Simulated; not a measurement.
# The cost of calculations on Pt2Au2

Pt2Au2 has 4 atoms, and is taken here as neutral and with spin multiplicity 3, which need not be its ground state. A run at the RPA@PBE/def2-TZVP level (160 basis functions) took 9.5 s, on 4 threads of an Arm Neoverse V2, building on an earlier run. Every run below took under a minute.

Neighbour distances: Pt–Au 2.50 to 2.70 Å, Pt–Pt 2.44 Å. Single points, run with an electronic-structure code. Settings: def2-TZVP (160 functions); unrestricted; no search from other starts; core potential; started from an earlier run. Hardware for each run: 4 threads of an Arm Neoverse V2.

| Method | Energy (hartree) | Correlation energy (hartree) | Wall time | Notes |
| --- | --- | --- | --- | --- |
| PBE-D4 | −510.39655 | – | 5.5 s |  |
| revPBE-D4 | −510.57125 | – | 5.5 s |  |
| r²SCAN-D4 | −510.42714 | – | 14 s |  |
| HSE06-D4 | −510.16613 | – | 9.5 s |  |
| PBE0-D4 | −510.16624 | – | 13 s |  |
| r²SCANh-D4 | −510.31644 | – | 19 s |  |
| PBE-QIDH | −509.39909 | – | 50 s | no frozen orbitals |
| MP2 | −508.16225 | −1.72253 | 16 s | no frozen orbitals |
| RPA@PBE | −508.55189 | −2.25841 | 9.5 s | no frozen orbitals |

No ratio to PBE-D4 is drawn for the higher levels, because of a start from an earlier run.

The RPA@PBE run was launched with `dft run in.yaml --threads 4 --pin off --events-out ev --progress --plain --max-ram 3916MiB`.

Each time is the wall time of a single run on a shared host, where other jobs can slow it. The times of the program are those of a development build of December 2026. Results belong to these settings; their convergence is not shown here.
